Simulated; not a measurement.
# The cost of calculations on C2H2BLi

C2H2BLi (SMILES B[C]1=[C][Li-]1) has 6 atoms, and is taken here with a charge of −1 and with spin multiplicity 2. A run at the CCSD(T)/def2-SVPD level (88 basis functions) took 22 s, on 2 threads of an Intel Xeon at 2.5 GHz (Skylake/Cascade Lake). Every run below took under a minute.

Neighbour distances: C–C 1.26 Å, B–C 1.51 Å, Li–C 1.98 to 2.05 Å, B–H 1.22 Å. Single points, computed with an electronic-structure code. Settings: unrestricted. Each run used 2 threads of an Intel Xeon at 2.5 GHz (Skylake/Cascade Lake).

| Method | Basis | Energy (hartree) | Correlation energy (hartree) | Wall time | Notes |
| --- | --- | --- | --- | --- | --- |
| PBE0 | def2-TZVPD (146 functions) | −109.60191 | – | 13 s | also forces |
| MP2 | def2-TZVPPD (167 functions) | −109.44414 | −0.44361 | 14 s | 3 frozen orbitals |
| CCSD(T) | def2-SVPD (88 functions) | −109.28851 | −0.40600 | 22 s | 3 frozen orbitals |

No ratio to PBE0/def2-TZVPD is drawn for MP2/def2-TZVPPD or CCSD(T)/def2-SVPD, since the runs differ in settings. The highest filled level lies above zero in at least one run, where the extra charge is then held only by the finite basis. The T1 diagnostic reaches 0.075, so coupled cluster is less dependable here than usual.

Another geometry was used too. Neighbour distances: C–C 1.26 Å, B–C 1.48 Å, Li–C 1.89 to 2.50 Å, B–H 1.22 Å. Single point, run with an electronic-structure code. Settings: def2-SVPD (88 functions); unrestricted; no search from other starts. r²SCAN-D4 took 5.1 s on 2 threads of an Intel Xeon at 2.5 GHz (Skylake/Cascade Lake). Result: energy −109.56514 hartree.

The highest filled level lies above zero in at least one run, where the extra charge is then held only by the finite basis.

The CCSD(T)/def2-SVPD run was launched with `dft run input.yaml --threads 2 --pin off --max-ram 4350MiB --events-out events.jsonl --progress --plain --runs-dir runs`.

Each time is the wall time of a single run on a host shared with other jobs, which makes it rough. The program was a development build of December 2026, and later builds may differ in speed. Unless noted, its times include a search for a lower state from other starts. The results hold for the settings shown, and need not be converged.
